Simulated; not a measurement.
CH5Si2: results and run times by method

CH5Si2 (SMILES C=[SiH][SiH2-]) has 8 atoms, and is taken here with a charge of −1 and with spin multiplicity 1. A run at the r²SCAN-D4/def2-SVPD level (108 basis functions) finished in 1.5 s, on 2 threads of an Arm Neoverse V2. Every run below took under ten seconds.

Neighbour distances: Si–Si 2.22 Å, Si–C 1.77 Å, Si–H 1.51 to 1.52 Å, C–H 1.09 Å. Single points, computed with an electronic-structure code. Each run used 2 threads of an Arm Neoverse V2.

Method     Basis                      Energy (hartree)  Wall time  Notes
r²SCAN-D4  def2-SVPD (108 functions)  −619.77352        1.5 s      no search from other starts
HF         STO-3G (28 functions)      −611.22570        0.08 s

No cost ratio is given, since the runs differ in settings.

The r²SCAN-D4/def2-SVPD run was launched with:
    dft run input.yaml --threads 2 --pin off --max-ram 4350MiB --events-out events.jsonl --progress --plain --runs-dir runs

Each time is the wall time of a single run on a shared host, where other jobs can slow it. The program was a development build of December 2026, and later builds may differ in speed. Unless noted, its times include a search for a lower state from other starts. The results hold for the settings shown, and need not be converged.
